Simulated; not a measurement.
The cost of calculations on Nb6AlSb

The system is a crystal of composition Nb6AlSb. A run at the r²SCAN level (8 atoms, 6×6×6 k mesh) took 62 s, on 2 threads of an Arm Neoverse N1. Every run below took under five minutes.

Cell: 8 atoms, space group Pm-3, edges of 5.264 Å, angles of 90°, 18.24 Å³ per atom. Single points with forces, stress, Bader charges and fields on a grid, run with an electronic-structure code. Settings: plane waves to 500 eV with PAW; a 6×6×6 k mesh; no spin polarisation. Hardware for each run: 2 threads of an Arm Neoverse N1.

Method  Gap (eV)  Pressure (GPa)  Largest force (eV/Å)  Wall time
PBE     none      −1.2            0.120                 49 s
r²SCAN  none      −2.5            0.085                 62 s

No ratio is drawn from the two times, since the runs differ in settings.

The r²SCAN run was launched with:
    dft run input.yaml --threads 2 --pin off --max-ram 4096MiB --backend cpu --events-out ev --progress --plain --runs-dir out

Each time is the wall time of a single run on a host shared with other jobs, which makes it rough. The program was a development build of December 2026, and later builds may differ in speed. The results hold for the settings shown, and need not be converged.
